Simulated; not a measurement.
The cost of calculations on CH10AlNSi2

CH10AlNSi2 (SMILES [CH3][Al]([NH2])[SiH2][SiH3]) has 15 atoms, and is taken here as neutral and with spin multiplicity 1. A run at the CCSD(T)/def2-TZVPP level (328 basis functions) took 3.8 s, on one NVIDIA H100 GPU and 2 threads of an AMD EPYC 7R13 (Zen 3).

Neighbour distances include: Si–Si 2.34 Å, Al–Si 2.45 Å, Al–N 1.77 Å, Al–C 1.95 Å. Single points, computed with an electronic-structure code. Hardware for each run: one NVIDIA H100 GPU and 2 threads of an AMD EPYC 7R13 (Zen 3).

Method     Basis                       Energy (hartree)  Correlation energy (hartree)  HOMO–LUMO gap (eV)  Dipole (D)  Wall time  Notes
PBE-D4     def2-TZVPP (328 functions)  −919.83617        –                             4.43                1.90        2.5 s      also forces
r²SCAN-D4  def2-TZVPP (328 functions)  −920.26414        –                             4.87                1.87        2.6 s      also forces
PBE0-D4    def2-TZVPP (328 functions)  −919.93265        –                             6.23                –           1.7 s
ωB97M-V    def2-TZVPP (328 functions)  −920.27175        –                             9.82                1.88        2.8 s      also forces
ωB97X-V    def2-TZVPP (328 functions)  −920.24001        –                             10.32               –           2.1 s
B2PLYP     def2-TZVPP (328 functions)  −919.95000        –                             –                   –           2.1 s      17 frozen orbitals
MP2        def2-QZVPP (624 functions)  −918.84556        −0.78008                      –                   –           3.0 s      17 frozen orbitals
CCSD(T)    def2-TZVPP (328 functions)  −918.86849        −0.83271                      –                   –           3.8 s      17 frozen orbitals

No ratio to PBE-D4/def2-TZVPP is drawn for the higher levels, because of different settings or a GPU on a shared host.

The CCSD(T)/def2-TZVPP run was launched with:
    dft run in.yaml --threads 2 --pin off --events-out ev --progress --plain --max-ram 22528MiB --backend cuda --devices 0, --max-vram 18GiB

Times are wall-clock times, each measured once on a shared host, where other jobs can slow it. Other jobs may have used the GPU too. The program was a development build of December 2026, and later builds may differ in speed. Unless noted, its times include a search for a lower state from other starts. Results belong to these settings; their convergence is not shown here.
